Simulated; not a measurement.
# Timings for InPH6O3: HF and r²SCAN

InPH6O3 has 11 atoms, and is taken here as neutral and with spin multiplicity 1. A run at the r²SCAN-D4/def2-SVP level (116 basis functions) needed 2.7 s, on 2 threads of an Arm Neoverse V1. Every run below took under ten seconds.

Neighbour distances include: In–P 3.03 Å, In–O 2.28 Å, P–O 1.48 to 1.57 Å, In–H 1.68 to 1.73 Å. Single points, computed with an electronic-structure code. Hardware for each run: 2 threads of an Arm Neoverse V1.

| Method | Basis | Energy (hartree) | HOMO–LUMO gap (eV) | Wall time | Notes |
| --- | --- | --- | --- | --- | --- |
| r²SCAN-D4 | def2-SVP (116 functions) | −760.44399 | 6.28 | 2.7 s | no search from other starts; core potential |
| HF | STO-3G (57 functions) | −6244.68523 | – | 0.58 s |  |

No cost ratio is given, since the runs differ in settings.

The r²SCAN-D4/def2-SVP run was launched with `dft run input.yaml --threads 2 --pin off --max-ram 5220MiB --events-out events.jsonl --progress --plain --runs-dir runs`.

Times are wall-clock times, each measured once on a shared host, where other jobs can slow it. The program was a development build of December 2026, and later builds may differ in speed. Unless noted, its times include a search for a lower state from other starts. Results belong to these settings; their convergence is not shown here.
